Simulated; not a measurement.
The cost of calculations on Si8NH16

Si8NH16 has 25 atoms, and is taken here with a charge of +1 and with spin multiplicity 1. A run at the PBE0-D4/def2-TZVP level (423 basis functions) finished in 2.1 s, on one NVIDIA H100 GPU and 2 threads of an AMD EPYC 7R13 (Zen 3), building on an earlier run. Every run below took under ten seconds.

Neighbour distances: Si–Si 2.35 to 2.36 Å, Si–N 1.90 to 1.91 Å, Si–H 1.50 to 1.51 Å, N–H 1.04 Å. Single points, run with an electronic-structure code. Settings: def2-TZVP (423 functions); no search from other starts; density fitting; started from an earlier run. Each one ran with one NVIDIA H100 GPU and 2 threads of an AMD EPYC 7R13 (Zen 3).

Method   Energy (hartree)  HOMO–LUMO gap (eV)  Wall time
PBE-D4   −2379.00617       4.11                2.2 s
PBE0-D4  −2379.24625       5.91                2.1 s

No cost ratio is given, because of a start from an earlier run.

The PBE0-D4 run was launched with:
    dft run in.yaml --threads 2 --pin off --events-out ev --progress --plain --max-ram 22528MiB --backend cuda --devices 0, --max-vram 18GiB

Each time is the wall time of a single run on a host shared with other jobs, which makes it rough. Other jobs may have used the GPU too. The program was a development build of December 2026, and later builds may differ in speed. The results hold for the settings shown, and need not be converged.
